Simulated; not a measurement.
# What MP2 and CCSD(T) cost for CuSnSi2H2

CuSnSi2H2 (SMILES [SnH2]=[Si]1[Si][Cu-]1) has 6 atoms, and is taken here with a charge of −1 and with spin multiplicity 1. A run at the CCSD(T)/def2-SVPD level (130 basis functions) needed 30 s, on 2 threads of an Intel Xeon 6975P-C (Granite Rapids). Every run below took under a minute.

Neighbour distances: Sn–Si 2.65 Å, Cu–Si 2.28 to 2.34 Å, Si–Si 2.18 Å, Sn–H 1.79 Å. Single points, run with an electronic-structure code. Settings: core potential. Each one ran with 2 threads of an Intel Xeon 6975P-C (Granite Rapids).
- MP2 (def2-TZVPPD, 253 functions; 19 frozen orbitals): 12 s; energy −2432.74973 hartree, correlation energy −1.46501 hartree
- CCSD(T) (def2-SVPD, 130 functions; 19 frozen orbitals): 30 s; energy −2431.62521 hartree, correlation energy −0.76959 hartree

No ratio is drawn from the two times, since the runs differ in settings.

The CCSD(T)/def2-SVPD run was launched with `dft run input.yaml --threads 2 --pin off --max-ram 4350MiB --events-out events.jsonl --progress --plain --runs-dir runs`.

Times are wall-clock times, each measured once on a shared host, where other jobs can slow it. The program was a development build of December 2026, and later builds may differ in speed. Unless noted, its times include a search for a lower state from other starts. The results hold for the settings shown, and need not be converged.
